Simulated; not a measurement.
# The cost of calculations on CH4S2Si

CH4S2Si (SMILES S[SiH]1CS1) has 8 atoms, and is taken here as neutral and with spin multiplicity 1. A run at the r²SCAN-D4/def2-SVP level (88 basis functions) took 5.4 s, on 1 thread of an AMD EPYC (Zen 3). Every run below took under ten seconds.

Neighbour distances include: Si–S 2.13 to 2.14 Å, C–S 1.87 Å, Si–C 1.87 Å, S–H 1.33 Å. Single points, computed with an electronic-structure code. Each run used 1 thread of an AMD EPYC (Zen 3).
- r²SCAN-D4 (def2-SVP, 88 functions; no search from other starts): 5.4 s; energy −1125.94380 hartree
- HF (STO-3G, 36 functions): 0.85 s; energy −1111.68604 hartree

No cost ratio is given, since the runs differ in settings.

The r²SCAN-D4/def2-SVP run was launched with `dft run input.yaml --threads 1 --pin off --max-ram 2610MiB --events-out events.jsonl --progress --plain --runs-dir runs`.

Each time is the wall time of a single run on a host shared with other jobs, which makes it rough. The program was a development build of December 2026, and later builds may differ in speed. Unless noted, its times include a search for a lower state from other starts. Results belong to these settings; their convergence is not shown here.
